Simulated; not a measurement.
# What PBE and CCSDT(Q) cost for BAs

BAs has 2 atoms, and is taken here as neutral and with spin multiplicity 3, which need not be its ground state. A run at the CCSDT(Q)/aug-cc-pVDZ level (59 basis functions) needed 73 s, on 1 thread of an AMD EPYC. Every run below took under five minutes.

Neighbour distances: B–As 1.80 Å. Single points, run with an electronic-structure code. Each one ran with 1 thread of an AMD EPYC.

| Method | Basis | Energy (hartree) | Correlation energy (hartree) | Wall time | Notes |
| --- | --- | --- | --- | --- | --- |
| PBE | aug-cc-pVDZ (59 functions) | −2260.17391 | – | 4.8 s | unrestricted |
| B97M-V | aug-cc-pVDZ (59 functions) | −2260.14325 | – | 17 s | unrestricted |
| r²SCAN | aug-cc-pVDZ (59 functions) | −2260.52467 | – | 7.0 s | unrestricted |
| HF | aug-cc-pVDZ (59 functions) | −2258.74192 | – | 4.6 s | unrestricted |
| B3LYP | aug-cc-pVDZ (59 functions) | −2260.59302 | – | 4.2 s | unrestricted |
| PBE0 | aug-cc-pVDZ (59 functions) | −2260.24111 | – | 3.4 s | unrestricted |
| ωB97M-V | aug-cc-pVDZ (59 functions) | −2260.41336 | – | 10 s | unrestricted |
| B2PLYP | aug-cc-pVDZ (59 functions) | −2260.10314 | – | 7.0 s | 15 frozen orbitals; unrestricted |
| RPA@PBE | aug-cc-pVDZ (59 functions) | −2258.98940 | −0.27197 | 7.5 s | 15 frozen orbitals; unrestricted |
| CCSD(T) | aug-cc-pVDZ (59 functions) | −2258.91284 | −0.17092 | 23 s | 15 frozen orbitals; unrestricted |
| CCSDT | cc-pVDZ (41 functions) | −2258.90698 | −0.17308 | 14 s | 15 frozen orbitals; restricted open-shell |
| CCSDT(Q) | aug-cc-pVDZ (59 functions) | −2258.91567 | −0.17376 | 73 s | 15 frozen orbitals; unrestricted |

No ratio to PBE/aug-cc-pVDZ is drawn for the higher levels, because of different settings or searches for a lower state. ⟨S²⟩ of the unrestricted determinant reaches 2.17, against 2.00 for a pure spin state. CCSDT(Q)/aug-cc-pVDZ lies 2.83 millihartree below CCSD(T)/aug-cc-pVDZ. The T1 diagnostic reaches 0.063, so coupled cluster is less dependable here than usual.

The CCSDT(Q)/aug-cc-pVDZ run was launched with `dft run in.yaml --threads 1 --pin off --events-out ev --progress --plain --max-ram 2393MiB`.

Each time is the wall time of a single run on a host shared with other jobs, which makes it rough. The program was a development build of December 2026, and later builds may differ in speed. Unless noted, its times include a search for a lower state from other starts. The results hold for the settings shown, and need not be converged.
